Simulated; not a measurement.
# Na2Al2B2O7 at 2 levels of theory: results, times and hardware

The system is a periodic cell of composition Na2Al2B2O7. A run at the r²SCAN level (26 atoms, 6×6×2 k mesh) took 95 s, on 1 thread of an Arm Neoverse V1. Every run below took under five minutes.

Cell: 26 atoms, space group P-31c, edges of 4.873, 4.873 and 15.595 Å, angles of 90°, 90° and 120°, 12.33 Å³ per atom. Single points with forces, stress, populations and field gradients, run with an electronic-structure code. Settings: a 6×6×2 k mesh; no spin polarisation. Each run used 1 thread of an Arm Neoverse V1.

| Method | Basis | Gap (eV) | Pressure (GPa) | Largest force (eV/Å) | Wall time | Notes |
| --- | --- | --- | --- | --- | --- | --- |
| PBE | PAW, 420 eV | 4.35 | 0.0 | 0.054 | 59 s | also fields on a grid |
| r²SCAN | PAW, 500 eV | 4.89 | −3.9 | 0.242 | 95 s |  |

No cost ratio is given, since the runs differ in settings.

The r²SCAN run was launched with `dft run input.yaml --threads 1 --pin off --max-ram 2560MiB --backend cpu --events-out ev --progress --plain --runs-dir out`.

Times are wall-clock times, each measured once on a host shared with other jobs, which makes it rough. The times of the program are those of a development build of December 2026. Gaps are read on the k mesh, which can miss the band edges. The results hold for the settings shown, and need not be converged.
